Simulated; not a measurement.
# The cost of calculations on CaSnN2

The system is a crystal of composition CaSnN2. A run at the G₀W₀@PBE level (4 atoms, 4×4×4 k mesh) finished in 4.6 min, on 2 threads of an Arm Neoverse V1.

Cell: 4 atoms, space group R-3m, edges of 5.834 Å, angles of 32.9°, 13.06 Å³ per atom. Single points, run with an electronic-structure code. Settings: no spin polarisation.

| Method | Basis | k mesh | Gap (eV) | Pressure (GPa) | Largest force (eV/Å) | Wall time | Hardware | Notes |
| --- | --- | --- | --- | --- | --- | --- | --- | --- |
| PBE | PAW, 420 eV | 10×10×10 | 1.69 | 4.3 | 0.252 | 9.3 s | 2 threads, Arm Neoverse N1 | also forces, stress and bands on a path |
| r²SCAN | PAW, 500 eV | 10×10×10 | 2.16 | 0.0 | 0.001 | 25 s | 2 threads, Arm Neoverse N1 | also forces, stress, bands on a path and fields on a grid |
| HSE06 | PAW, 420 eV | 6×6×6 | 2.79 | −1.7 | 0.164 | 4.1 min | 2 threads, Arm Neoverse N1 | also forces, stress, bands on a path and fields on a grid |
| PBE0 | PAW, 420 eV | 6×6×6 | 3.47 | −1.8 | 0.167 | 4.0 min | 2 threads, Arm Neoverse N1 | also forces, stress and bands on a path |
| G₀W₀@HSE06 | PAW, 420 eV | 4×4×4 | 2.97 | – | – | 3.1 min | 2 threads, Arm Neoverse V1 | 196 empty bands; screening to 140 eV; contour deformation |
| G₀W₀@LDA | PAW, 420 eV | 4×4×4 | 2.44 | – | – | 91 s | 2 threads, Arm Neoverse V1 | 196 empty bands; screening to 140 eV; contour deformation |
| G₀W₀@PBE | PAW, 420 eV | 4×4×4 | 2.45 | – | – | 4.6 min | 2 threads, Arm Neoverse V1 | 361 empty bands; screening to 210 eV; contour deformation |

No ratio to PBE is drawn for the higher levels, since the runs differ in hardware or settings. The 2.97 eV of G₀W₀@HSE06 is a quasiparticle gap; its starting point has 2.83 eV.

Starting cell: 4 atoms, space group R-3m, edges of 5.873 Å, angles of 33.1°, 13.41 Å³ per atom. Relaxations of cell and atoms, computed with an electronic-structure code. Settings: an 8×8×8 k mesh; no spin polarisation. Each one ran with 2 threads of an Arm Neoverse N1.

| Method | Basis | Relaxed volume (Å³/atom) | Gap (eV) | Wall time | Notes |
| --- | --- | --- | --- | --- | --- |
| LDA | PAW, 420 eV | 12.60 | 1.90 | 28 s |  |
| r²SCAN | PAW, 500 eV | 13.06 | 2.16 | 69 s | also fields on a grid |

No ratio is drawn from the two times, since the runs differ in settings.

The G₀W₀@PBE run was launched with `dft run input.yaml --threads 2 --pin off --max-ram 3686MiB --backend cpu --events-out ev --progress --plain --runs-dir out`.

Each time is the wall time of a single run on a host shared with other jobs, which makes it rough. The program was a development build of December 2026, and later builds may differ in speed. Gaps are read on the k mesh, which can miss the band edges. The results hold for the settings shown, and need not be converged.
